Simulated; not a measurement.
# C2H4BrGaO at 2 levels of theory: results, times and hardware

C2H4BrGaO (SMILES [GaH2][O]C=CBr) has 9 atoms, and is taken here as neutral and with spin multiplicity 3, which need not be its ground state. A run at the PBE-QIDH/def2-SVP level (126 basis functions) finished in 16 s, on 4 threads of an AMD EPYC 7B13 (Zen 3). Every run below took under five minutes.

Neighbour distances include: C–Br 1.88 Å, Ga–O 1.81 Å, C–O 1.34 Å, C–C 1.33 Å. Single point, run with an electronic-structure code. Settings: def2-SVP (126 functions); unrestricted. PBE-QIDH (21 frozen orbitals) took 16 s on 4 threads of an AMD EPYC 7B13 (Zen 3). Result: energy −4650.54489 hartree.

Another geometry was used too. Neighbour distances include: C–Br 2.10 Å, Ga–O 2.02 Å, C–O 1.50 Å, C–C 1.49 Å. The geometry need not be a minimum. Single point with forces, run with an electronic-structure code. Settings: 6-31G* (114 functions); restricted open-shell. r²SCAN+rVV10 took 68 s on 4 threads of an AMD EPYC 7B13 (Zen 3). Result: energy −4651.79632 hartree, dipole 2.02 D.

The PBE-QIDH/def2-SVP run was launched with `dft run in.yaml --threads 4 --pin off --events-out ev --progress --plain --max-ram 10444MiB`.

Each time is the wall time of a single run on a shared host, where other jobs can slow it. The program was a development build of December 2026, and later builds may differ in speed. Unless noted, its times include a search for a lower state from other starts. Results belong to these settings; their convergence is not shown here.
